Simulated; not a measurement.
# C2H7BrOSi2 at 3 levels of theory: results, times and hardware

C2H7BrOSi2 (SMILES C=C[SiH](Br)O[SiH3]) has 13 atoms, and is taken here as neutral and with spin multiplicity 1. A run at the CCSD(T)/def2-SVP level (145 basis functions) took 32 s, on 4 threads of an Arm Neoverse V1.

Neighbour distances include: Si–Br 2.26 Å, Si–O 1.67 to 1.69 Å, Si–C 1.86 Å, C–C 1.35 Å. Single points, computed with an electronic-structure code. Each one ran with 4 threads of an Arm Neoverse V1.

| Method | Basis | Energy (hartree) | Correlation energy (hartree) | Wall time | Notes |
| --- | --- | --- | --- | --- | --- |
| MP2 | def2-TZVPP (323 functions) | −3306.24913 | −1.07428 | 14 s | 22 frozen orbitals |
| CCSD(T) | def2-SVP (145 functions) | −3305.41647 | −0.95347 | 32 s | 22 frozen orbitals |

No cost ratio is given, since the runs differ in settings.

Another geometry was used too. Neighbour distances include: Si–Br 2.22 Å, Si–O 1.61 to 1.63 Å, Si–C 1.87 Å, C–C 1.32 Å. Single point, computed with an electronic-structure code. Settings: def2-SVP (145 functions); no search from other starts. r²SCAN-D4 took 2.3 s on 4 threads of an Arm Neoverse V1. Result: energy −3308.12882 hartree.

The CCSD(T)/def2-SVP run was launched with `dft run input.yaml --threads 4 --pin off --max-ram 7830MiB --events-out events.jsonl --progress --plain --runs-dir runs`.

Times are wall-clock times, each measured once on a host shared with other jobs, which makes it rough. The times of the program are those of a development build of December 2026. Unless noted, its times include a search for a lower state from other starts. Results belong to these settings; their convergence is not shown here.
